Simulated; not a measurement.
# The cost of calculations on C6H14MoO4

C6H14MoO4 has 25 atoms, and is taken here as neutral and with spin multiplicity 1. A run at the MP2/def2-SVP level (241 basis functions) needed 7.5 s, on 4 threads of an Arm Neoverse V2, building on an earlier run. Every run below took under a minute.

Neighbour distances: Mo–O 1.71 to 1.87 Å, C–O 1.44 Å, C–C 1.53 Å, C–H 1.11 Å. Single points, run with an electronic-structure code. Hardware for each run: 4 threads of an Arm Neoverse V2.

| Method | Basis | Energy (hartree) | Correlation energy (hartree) | HOMO–LUMO gap (eV) | Dipole (D) | Wall time | Notes |
| --- | --- | --- | --- | --- | --- | --- | --- |
| PBE-D4 | def2-TZVP (434 functions) | −606.01238 | – | 4.23 | – | 8.0 s | no search from other starts; core potential; started from an earlier run |
| B97M-V | def2-TZVP (434 functions) | −606.50235 | – | 4.70 | – | 37 s | no search from other starts; core potential; started from an earlier run |
| r²SCAN-D4 | def2-TZVP (434 functions) | −606.34628 | – | 4.60 | – | 17 s | no search from other starts; core potential; started from an earlier run |
| HF | STO-3G (91 functions) | −4464.11259 | – | 13.83 | – | 1.1 s | no search from other starts |
| B3LYP-D3(BJ)-ATM | STO-3G (91 functions) | −4469.07790 | – | – | 1.38 | 3.7 s | also forces |
| PBE0-D4 | def2-TZVP (434 functions) | −605.95788 | – | 6.49 | 2.41 | 27 s | no search from other starts; core potential; started from an earlier run; also forces |
| B2PLYP | def2-TZVP (434 functions) | −606.05395 | – | – | – | 36 s | 10 frozen orbitals; no search from other starts; core potential; started from an earlier run |
| MP2 | def2-SVP (241 functions) | −604.07703 | −2.09878 | – | – | 7.5 s | 10 frozen orbitals; no search from other starts; core potential; started from an earlier run |

No ratio to PBE-D4/def2-TZVP is drawn for the higher levels, because of different settings or a start from an earlier run.

The MP2/def2-SVP run was launched with `dft run in.yaml --threads 4 --pin off --events-out ev --progress --plain --max-ram 6963MiB`.

Times are wall-clock times, each measured once on a shared host, where other jobs can slow it. The times of the program are those of a development build of December 2026. Unless noted, its times include a search for a lower state from other starts. Results belong to these settings; their convergence is not shown here.
